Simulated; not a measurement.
# How long does HSE06 take for NaSbF4?

The system is a periodic cell of composition NaSbF4. A run at the HSE06 level (24 atoms, 2×4×2 k mesh) needed 6.9 min, on 6 threads of an Intel Xeon Platinum 8488C (Sapphire Rapids). Every run below took under ten minutes.

Cell: 24 atoms, space group P2_1/c, edges of 8.062, 5.498 and 8.478 Å, angles of 90°, 84.9° and 90°, 15.59 Å³ per atom. Single points with forces, stress, DOS, Bader charges, populations and fields on a grid, computed with an electronic-structure code. Settings: no spin polarisation. Each one ran with 6 threads of an Intel Xeon Platinum 8488C (Sapphire Rapids).

| Method | Basis | k mesh | Gap (eV) | Pressure (GPa) | Largest force (eV/Å) | Wall time | Notes |
| --- | --- | --- | --- | --- | --- | --- | --- |
| r²SCAN | PAW (an earlier set), 500 eV | 4×4×4 | 4.99 | 0.0 | 0.007 | 1.7 min | also bands on a path |
| HSE06 | PAW (an earlier set), 420 eV | 2×4×2 | 5.84 | 0.6 | 0.281 | 6.9 min | also bands on a path |
| PBE0 | PAW (an earlier set), 420 eV | 2×4×2 | 6.58 | 0.6 | 0.271 | 3.5 min |  |

No ratio to r²SCAN is drawn for HSE06 or PBE0, since the runs differ in settings.

Starting cell: 24 atoms, space group P2_1/c, edges of 8.060, 5.520 and 8.560 Å, angles of 90°, 94.1° and 90°, 15.83 Å³ per atom. Relaxation of cell and atoms, run with an electronic-structure code. Settings: plane waves to 500 eV with PAW (an earlier set); a 4×4×2 k mesh; no spin polarisation. r²SCAN took 4.1 min on 6 threads of an Intel Xeon Platinum 8488C (Sapphire Rapids). Result: relaxed volume 15.59 Å³/atom, gap 5.00 eV.

The HSE06 run was launched with `dft run input.yaml --threads 6 --pin off --max-ram 14336MiB --backend cpu --events-out ev --progress --plain --runs-dir out`.

Times are wall-clock times, each measured once on a host shared with other jobs, which makes it rough. The program was a development build of December 2026, and later builds may differ in speed. Gaps are read on the k mesh, which can miss the band edges. The results hold for the settings shown, and need not be converged.
